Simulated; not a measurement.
# The cost of calculations on Mg32BeS32

The system is a supercell of composition Mg32BeS32. A run at the HSE06 level (65 atoms, 1×1×1 shifted k mesh) finished in 23 s, on one NVIDIA GB300 GPU and 8 threads of an Arm Neoverse V2.

Cell: 65 atoms, edges of 10.364 Å, angles of 90°, 17.13 Å³ per atom. Single points with forces, populations and analysis of states, computed with an electronic-structure code. Settings: a 1×1×1 shifted k mesh; no spin polarisation; symmetry off. Hardware for each run: one NVIDIA GB300 GPU and 8 threads of an Arm Neoverse V2.
- r²SCAN (plane waves to 500 eV with PAW): 5.3 s; gap 0.66 eV, largest force 0.305 eV/Å
- HSE06 (plane waves to 420 eV with PAW): 23 s; gap 0.89 eV, largest force 0.281 eV/Å

No ratio is drawn from the two times, since the runs differ in settings.

The HSE06 run was launched with `dft run in.yaml --threads 8 --pin off --max-ram 118750MiB --runs-dir r --events-out ev --progress --plain --backend cuda --devices 0,`.

Times are wall-clock times, each measured once on a host shared with other jobs, which makes it rough. Other jobs may have used the GPU too. The times of the program are those of a development build of December 2026. Gaps lie between the cell's highest filled and lowest empty level on the k mesh. The results hold for the settings shown, and need not be converged.
